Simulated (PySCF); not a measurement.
# The cost of calculations on C5H7NOSi

C5H7NOSi (SMILES [SiH3]N=Cc1ccco1) has 15 atoms, and is taken here as neutral and with spin multiplicity 1. An NMR calculation at the PBE0/pcSseg-1 level (178 basis functions) finished in 27 s in PySCF, on 1 thread of an Arm Neoverse V1.

Neighbour distances include: Si–N 1.72 Å, C–O 1.33 to 1.36 Å, C–N 1.26 Å, C–C 1.37 to 1.44 Å. NMR calculations, run with PySCF 2.14.0 (with in-house routines). Settings: density fitting. Each run used 1 thread of an Arm Neoverse V1.

| Method | Basis | Mean C shielding (ppm) | Mean H shielding (ppm) | HOMO–LUMO gap (eV) | Wall time | Notes |
| --- | --- | --- | --- | --- | --- | --- |
| KT2 | pcSseg-1 (178 functions) | 51.0 | 24.98 | 3.16 | 24 s | continuum solvent, cyclohexane; also field gradients and a triplet excitation |
| B97-2 | 6-311G** (194 functions) | 49.8 | 25.49 | 4.77 | 32 s |  |
| PBE0 | pcSseg-1 (178 functions) | 42.2 | 25.05 | 5.05 | 27 s | also field gradients |

No ratio to KT2/pcSseg-1 is drawn for B97-2/6-311G** or PBE0/pcSseg-1, since the runs differ in settings.

Times are wall-clock times, each measured once on a shared host, where other jobs can slow it. The results hold for the settings shown, and need not be converged.
